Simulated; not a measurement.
The cost of calculations on Ca32AsF63

The system is a supercell of composition Ca32AsF63 with a charge of +1 per cell. A run at the HSE06 level (96 atoms, 1×1×1 shifted k mesh) needed 60 s, on one NVIDIA GB200 GPU and 8 threads of an Arm Neoverse V2. Every run below took under five minutes.

Cell: 96 atoms, edges of 10.843 Å, angles of 90°, 13.28 Å³ per atom. Single point with forces, populations and analysis of states, computed with an electronic-structure code. Settings: plane waves to 420 eV with PAW; a 1×1×1 shifted k mesh; spin-polarised; symmetry off. HSE06 took 60 s on one NVIDIA GB200 GPU and 8 threads of an Arm Neoverse V2. Result: gap 3.29 eV, largest force 0.063 eV/Å, net moment 3.00 μB.

Starting cell: 96 atoms, edges of 10.843 Å, angles of 90°, 13.28 Å³ per atom. Its atoms' positions may differ from those above. Relaxation of the atoms, computed with an electronic-structure code. Further output: populations. Settings: plane waves to 420 eV with PAW; a 1×1×1 shifted k mesh; spin-polarised; symmetry off. PBEsol took 6.5 s on one NVIDIA GB200 GPU and 8 threads of an Arm Neoverse V2. Result: gap 1.64 eV, net moment 3.00 μB.

The HSE06 run was launched with:
    dft run in.yaml --threads 8 --pin off --max-ram 118750MiB --runs-dir r --events-out ev --progress --plain --backend cuda --devices 0, --max-vram 170GiB

Each time is the wall time of a single run on a shared host, where other jobs can slow it. Other jobs may have used the GPU too. The times of the program are those of a development build of December 2026. With spin, its times can include a search for a lower state. Gaps lie between the cell's highest filled and lowest empty level on the k mesh. The results hold for the settings shown, and need not be converged.
